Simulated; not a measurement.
# The cost of calculations on Si2N2O

Si2N2O has 5 atoms, and is taken here with a charge of +1 and with spin multiplicity 2. A run at the CCSD(T)/def2-TZVPP level (177 basis functions) needed 99 s, on 4 threads of an Arm Neoverse V2, building on an earlier run. Every run below took under five minutes.

Neighbour distances: Si–Si 2.38 Å, Si–O 1.67 to 1.80 Å, Si–N 1.94 Å, N–N 1.13 Å. Single points, run with an electronic-structure code. Settings: unrestricted; no search from other starts. Each run used 4 threads of an Arm Neoverse V2.

| Method | Basis | Energy (hartree) | Correlation energy (hartree) | Wall time | Notes |
| --- | --- | --- | --- | --- | --- |
| PBE-D4 | def2-TZVP (167 functions) | −763.04698 | – | 1.9 s | started from an earlier run |
| r²SCAN-D4 | def2-TZVP (167 functions) | −763.37046 | – | 4.8 s | started from an earlier run |
| PBE0-D4 | def2-TZVP (167 functions) | −763.07235 | – | 3.2 s |  |
| CCSD(T) | def2-TZVPP (177 functions) | −762.29793 | −0.83624 | 99 s | 13 frozen orbitals; started from an earlier run |

No ratio to PBE-D4/def2-TZVP is drawn for r²SCAN-D4/def2-TZVP, PBE0-D4/def2-TZVP or CCSD(T)/def2-TZVPP, because of different settings or a start from an earlier run. ⟨S²⟩ of the unrestricted determinant reaches 0.95, against 0.75 for a pure spin state.

The CCSD(T)/def2-TZVPP run was launched with `dft run in.yaml --threads 4 --pin off --events-out ev --progress --plain --max-ram 4787MiB`.

Times are wall-clock times, each measured once on a shared host, where other jobs can slow it. The times of the program are those of a development build of December 2026. Results belong to these settings; their convergence is not shown here.
